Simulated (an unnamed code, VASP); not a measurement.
# Ga4Al6Sb10: PBEsol and HSE06

The system is an interface cell of composition Ga4Al6Sb10. A run at the HSE06 level (20 atoms, 4×4×1 k mesh) took 32 s in the unnamed code, on one NVIDIA GB300 GPU and 8 threads of an Arm Neoverse V2.

Cell: 20 atoms, edges of 4.354, 4.354 and 30.560 Å, angles of 90°. Single point with forces, populations and analysis of states, run with the unnamed code. Settings: plane waves to 420 eV with PAW; a 4×4×1 k mesh; no spin polarisation. HSE06 took 32 s on one NVIDIA GB300 GPU and 8 threads of an Arm Neoverse V2. Result: gap 1.41 eV, largest force 0.054 eV/Å.

The cell is the same as above. Single point with forces and stress, computed with VASP 6.6.1. Settings: plane waves to 400 eV with PAW (Al, Ga_d, Sb); a 6×6×1 k mesh; no spin polarisation; PBEsol with 1 MPI rank on an AMD EPYC (Zen 5). Result: gap 0.69 eV, largest force 0.023 eV/Å.

The HSE06 run was launched with `dft run in.yaml --threads 8 --pin off --max-ram 76000MiB --runs-dir r --events-out ev --progress --plain --backend cuda --devices 0,`.

Times are wall-clock times, each measured once on a host shared with other jobs, which makes it rough. Other jobs may have used the GPU too. The times of the unnamed code are those of a development build of December 2026. Gaps lie between the cell's highest filled and lowest empty level on the k mesh. The results hold for the settings shown, and need not be converged.
